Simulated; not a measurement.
# What HF and r²SCAN cost for MoH2O3ClF

MoH2O3ClF has 8 atoms, and is taken here as neutral and with spin multiplicity 1. A run at the r²SCAN-D4/def2-SVP level (115 basis functions) finished in 3.9 s, on 2 threads of an Arm Neoverse V1.

Neighbour distances include: Mo–Cl 2.19 Å, Mo–F 1.80 Å, Mo–O 1.76 to 1.85 Å, O–O 1.34 Å. Single points, run with an electronic-structure code. Hardware for each run: 2 threads of an Arm Neoverse V1.
- r²SCAN-D4 (def2-SVP, 115 functions; no search from other starts; core potential): 3.9 s; energy −854.59668 hartree, HOMO–LUMO gap 2.28 eV
- HF (STO-3G, 58 functions): 1.2 s; energy −4711.32955 hartree

No ratio is drawn from the two times, since the runs differ in settings.

The r²SCAN-D4/def2-SVP run was launched with `dft run input.yaml --threads 2 --pin off --max-ram 5220MiB --events-out events.jsonl --progress --plain --runs-dir runs`.

Each time is the wall time of a single run on a shared host, where other jobs can slow it. The program was a development build of December 2026, and later builds may differ in speed. Unless noted, its times include a search for a lower state from other starts. The results hold for the settings shown, and need not be converged.
